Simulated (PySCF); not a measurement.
Ta2H11 at 4 levels of theory: results, times and hardware

Ta2H11 has 13 atoms, and is taken here with a charge of −1 and with spin multiplicity 1. A run at the ωB97X level (119 basis functions) finished in 9.9 s in PySCF, on 2 threads of an Arm Neoverse V2, building on an earlier run. Every run below took under a minute.

Neighbour distances: Ta–Ta 2.96 Å, Ta–H 1.78 to 1.93 Å. Single points with forces, run with PySCF 2.14.0. Settings: Ta def2-SVP with ECP60, H def2-SVP (119 functions); density fitting; started from an earlier run. Hardware for each run: 2 threads of an Arm Neoverse V2.

Method  Energy (hartree)  HOMO–LUMO gap (eV)  Wall time
BLYP    −120.45658        3.16                8.9 s
BP86    −120.76089        3.15                8.9 s
r²SCAN  −120.58002        3.61                14 s
ωB97X   −120.54428        9.48                9.9 s

No ratio to BLYP is drawn for r²SCAN or ωB97X, because of a start from an earlier run.

The ωB97X run was launched with:
    OMP_NUM_THREADS=2 python run.py

Times are wall-clock times, each measured once on a host shared with other jobs, which makes it rough. Results belong to these settings; their convergence is not shown here.
